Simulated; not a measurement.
# How long does CCSD(T) take for SiH4SeO?

SiH4SeO has 7 atoms, and is taken here as neutral and with spin multiplicity 1. A run at the CCSD(T)/def2-TZVPP level (177 basis functions) needed 67 s, on 2 threads of an Arm Neoverse V2. Every run below took under five minutes.

Neighbour distances include: Si–Se 2.40 Å, Se–O 1.79 Å, Se–H 1.48 Å, Si–H 1.51 to 1.52 Å. Single points, run with an electronic-structure code. Settings: def2-TZVPP (177 functions). Each run used 2 threads of an Arm Neoverse V2.
- PBE-D4: 2.2 s; energy −2768.06620 hartree
- r²SCAN-D4: 5.5 s; energy −2768.57075 hartree
- B3LYP-D4: 3.1 s; energy −2768.71533 hartree
- PBE0-D4: 3.0 s; energy −2768.16228 hartree, HOMO–LUMO gap 4.40 eV
- ωB97M-V: 12 s; energy −2768.45571 hartree
- CCSD(T) (15 frozen orbitals): 67 s; energy −2766.63266 hartree, correlation energy −0.71248 hartree

With matching settings and hardware, r²SCAN-D4 took about 2.5 times as long as PBE-D4, ωB97M-V about 5.2 times and CCSD(T) about 30 times.

The CCSD(T) run was launched with `dft run in.yaml --threads 2 --pin off --events-out ev --progress --plain --max-ram 4352MiB`.

Times are wall-clock times, each measured once on a host shared with other jobs, which makes it rough. The program was a development build of December 2026, and later builds may differ in speed. Unless noted, its times include a search for a lower state from other starts. The results hold for the settings shown, and need not be converged.
